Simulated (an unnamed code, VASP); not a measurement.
Timings for Mg16F32: HSE06

The system is a slab of composition Mg16F32. A run at the HSE06 level (48 atoms, 4×2×1 k mesh) finished in 38 s in the unnamed code, on one NVIDIA GB300 GPU and 8 threads of an Arm Neoverse V2.

Cell: 48 atoms, edges of 3.062, 6.560 and 38.539 Å, angles of 90°. Single point with forces, populations and analysis of states, computed with the unnamed code. Settings: plane waves to 420 eV with PAW; a 4×2×1 k mesh; no spin polarisation. HSE06 took 38 s on one NVIDIA GB300 GPU and 8 threads of an Arm Neoverse V2. Result: gap 8.21 eV, largest force 0.114 eV/Å.

The cell is the same as above. Single point with forces and stress, computed with VASP 6.6.1. Settings: plane waves to 520 eV with PAW (F, Mg); a 6×3×1 k mesh; no spin polarisation; PBEsol. Result: gap 5.91 eV, largest force 0.029 eV/Å.

The HSE06 run was launched with:
    dft run in.yaml --threads 8 --pin off --max-ram 118750MiB --runs-dir r --events-out ev --progress --plain --backend cuda --devices 0,

Each time is the wall time of a single run on a host shared with other jobs, which makes it rough. Other jobs may have used the GPU too. The unnamed code was a development build of December 2026, and later builds may differ in speed. Gaps lie between the cell's highest filled and lowest empty level on the k mesh. Results belong to these settings; their convergence is not shown here.
